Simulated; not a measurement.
C5H8Cl2 at 2 levels of theory: results, times and hardware

C5H8Cl2 (SMILES CC1(C(Cl)Cl)CC1) has 15 atoms, and is taken here as neutral and with spin multiplicity 1. A run at the r²SCAN-D4/def2-SVP level (146 basis functions) took 2.0 s, on 4 threads of an Arm Neoverse V1. Every run below took under ten seconds.

Neighbour distances: C–Cl 1.77 to 1.79 Å, C–C 1.50 to 1.51 Å, C–H 1.08 to 1.09 Å. Single points, computed with an electronic-structure code. Each one ran with 4 threads of an Arm Neoverse V1.

Method     Basis                     Energy (hartree)  Wall time  Notes
r²SCAN-D4  def2-SVP (146 functions)  −1115.11505       2.0 s      no search from other starts
HF         STO-3G (51 functions)     −1100.81958       0.22 s

No cost ratio is given, since the runs differ in settings.

The r²SCAN-D4/def2-SVP run was launched with:
    dft run input.yaml --threads 4 --pin off --max-ram 7830MiB --events-out events.jsonl --progress --plain --runs-dir runs

Each time is the wall time of a single run on a shared host, where other jobs can slow it. The program was a development build of December 2026, and later builds may differ in speed. Unless noted, its times include a search for a lower state from other starts. The results hold for the settings shown, and need not be converged.
